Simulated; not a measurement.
# Ni3Si: results and run times by method

The system is a crystal of composition Ni3Si. A relaxation of cell and atoms at the r²SCAN level (4 atoms, 6×6×6 k mesh) needed 10 s, on 1 thread of an AMD EPYC 9R45 (Zen 5).

Starting cell: 4 atoms, space group Fm-3m, edges of 4.064 Å, angles of 60°, 11.87 Å³ per atom. Relaxations of cell and atoms, computed with an electronic-structure code. Settings: a 6×6×6 k mesh; no spin polarisation.
- PBE (plane waves to 420 eV with PAW): 4.6 s on 1 thread of an Intel Xeon 6975P-C (Granite Rapids); relaxed volume 10.87 Å³/atom, no gap
- r²SCAN (plane waves to 500 eV with PAW): 10 s on 1 thread of an AMD EPYC 9R45 (Zen 5); relaxed volume 10.50 Å³/atom, no gap

No cost ratio is given, since the runs differ in hardware and settings.

The r²SCAN run was launched with `dft run input.yaml --threads 1 --pin off --max-ram 3072MiB --backend cpu --events-out ev --progress --plain --runs-dir out`.

Times are wall-clock times, each measured once on a host shared with other jobs, which makes it rough. The times of the program are those of a development build of December 2026. The results hold for the settings shown, and need not be converged.
